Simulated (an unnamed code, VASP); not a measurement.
# What PBE and HSE06 cost for Ti3Ag

The system is a crystal of composition Ti3Ag. A run at the HSE06 level (4 atoms, 3×3×3 k mesh) took 9.0 min in VASP, with 1 MPI rank on an Intel Xeon 6975P-C (Granite Rapids).

Starting cell: 4 atoms, space group P4/mmm, edges of 4.187, 4.187 and 3.950 Å, angles of 90°, 17.31 Å³ per atom. Relaxations of cell and atoms, computed with the unnamed code. Settings: no spin polarisation.

| Method | Basis | k mesh | Relaxed volume (Å³/atom) | Gap (eV) | Hardware | Notes |
| --- | --- | --- | --- | --- | --- | --- |
| PBE-D3(BJ) | PAW, 420 eV | 12×12×12 | 16.32 | none | 1 thread, Intel Xeon at 2.7 GHz |  |
| r²SCAN | PAW, 500 eV | 10×10×10 | 16.97 | none | 1 thread, Arm Neoverse V1 | also fields on a grid |

Another cell: 4 atoms, space group P4/mmm, edges of 4.180, 4.180 and 3.944 Å, angles of 90°, 17.23 Å³ per atom. Single point with forces and stress, run with VASP 6.6.1. Settings: plane waves to 520 eV with PAW (Ag, Ti_sv); a 3×3×3 k mesh; no spin polarisation. HSE06 took 9.0 min with 1 MPI rank on an Intel Xeon 6975P-C (Granite Rapids). Result: no gap, pressure −2.4 GPa.

The time of HSE06 includes a first step with PBE, which took 8.5 s.

Each step of the HSE06 run was launched with `mpirun -np 1 vasp_std > vasp.out`.

Times are wall-clock times, each measured once on a shared host, where other jobs can slow it. The unnamed code was a development build of December 2026. The 3×3×3 mesh is coarse, and a denser one would cost more. The results hold for the settings shown, and need not be converged.
